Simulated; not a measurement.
# The cost of calculations on Mg2S

Mg2S has 3 atoms, and is taken here as neutral and with spin multiplicity 3, which need not be its ground state. A run at the PBE0-D4/def2-TZVP level (101 basis functions) needed 1.1 s, on 4 threads of an Arm Neoverse V1.

Neighbour distances: Mg–S 2.25 Å. Single points, run with an electronic-structure code. Settings: def2-TZVP (101 functions); unrestricted; no search from other starts. Hardware for each run: 4 threads of an Arm Neoverse V1.
- PBE-D4 (started from an earlier run): 0.90 s; energy −797.97999 hartree
- r²SCAN-D4 (started from an earlier run): 2.4 s; energy −798.31879 hartree
- PBE0-D4: 1.1 s; energy −798.04983 hartree

No ratio to PBE-D4 is drawn for r²SCAN-D4 or PBE0-D4, because of different settings or a start from an earlier run.

The PBE0-D4 run was launched with `dft run in.yaml --threads 4 --pin off --events-out ev --progress --plain --max-ram 3916MiB`.

Each time is the wall time of a single run on a host shared with other jobs, which makes it rough. The program was a development build of December 2026, and later builds may differ in speed. Results belong to these settings; their convergence is not shown here.
